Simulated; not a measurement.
# Timings for CH2ClInSn: HF and r²SCAN

CH2ClInSn has 6 atoms, and is taken here with a charge of +1 and with spin multiplicity 2. A run at the r²SCAN-D4/def2-SVP level (94 basis functions) needed 4.2 s, on 2 threads of an Intel Xeon Platinum 8259CL (Cascade Lake). Every run below took under a minute.

Neighbour distances include: In–Cl 2.77 Å, Sn–C 2.24 Å, C–Cl 1.73 Å, Sn–H 1.83 Å. Single points, computed with an electronic-structure code. Settings: unrestricted. Each one ran with 2 threads of an Intel Xeon Platinum 8259CL (Cascade Lake).
- r²SCAN-D4 (def2-SVP, 94 functions; no search from other starts; core potential): 4.2 s; energy −903.56589 hartree
- HF (STO-3G, 70 functions): 12 s; energy −12139.09755 hartree

No ratio is drawn from the two times, since the runs differ in settings. ⟨S²⟩ of the unrestricted determinant reaches 1.13, against 0.75 for a pure spin state.

The r²SCAN-D4/def2-SVP run was launched with `dft run input.yaml --threads 2 --pin off --max-ram 4350MiB --events-out events.jsonl --progress --plain --runs-dir runs`.

Each time is the wall time of a single run on a shared host, where other jobs can slow it. The program was a development build of December 2026, and later builds may differ in speed. Unless noted, its times include a search for a lower state from other starts. Results belong to these settings; their convergence is not shown here.
